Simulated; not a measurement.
# What PBE and MP2 cost for C4H8N2Pd

C4H8N2Pd has 15 atoms, and is taken here as neutral and with spin multiplicity 3, which need not be its ground state. A run at the MP2/def2-TZVP level (274 basis functions) took 16 s, on 4 threads of an Intel Xeon Platinum 8259CL (Cascade Lake), building on an earlier run.

Neighbour distances: Pd–C 1.96 Å, C–N 1.19 to 1.41 Å, Pd–H 1.63 Å, C–H 1.11 Å. Single points, run with an electronic-structure code. Settings: unrestricted; no search from other starts. Hardware for each run: 4 threads of an Intel Xeon Platinum 8259CL (Cascade Lake).

| Method | Basis | Energy (hartree) | Correlation energy (hartree) | Wall time | Notes |
| --- | --- | --- | --- | --- | --- |
| PBE-D4 | def2-TZVP (274 functions) | −394.34037 | – | 7.5 s | core potential; started from an earlier run |
| r²SCAN-D4 | def2-TZVP (274 functions) | −394.53446 | – | 13 s | core potential; started from an earlier run |
| HF | STO-3G (65 functions) | −5150.97195 | – | 2.4 s |  |
| BHLYP-D4 | def2-TZVP (274 functions) | −394.33115 | – | 16 s | core potential; started from an earlier run |
| PBE0-D4 | def2-TZVP (274 functions) | −394.30038 | – | 13 s | core potential; started from an earlier run |
| B2PLYP | def2-TZVP (274 functions) | −394.25368 | – | 20 s | 6 frozen orbitals; core potential; started from an earlier run |
| MP2 | def2-TZVP (274 functions) | −393.59681 | −1.60233 | 16 s | 6 frozen orbitals; core potential; started from an earlier run |

No ratio to PBE-D4/def2-TZVP is drawn for the higher levels, because of a start from an earlier run.

The MP2/def2-TZVP run was launched with `dft run in.yaml --threads 4 --pin off --events-out ev --progress --plain --max-ram 8704MiB`.

Times are wall-clock times, each measured once on a host shared with other jobs, which makes it rough. The times of the program are those of a development build of December 2026. Results belong to these settings; their convergence is not shown here.
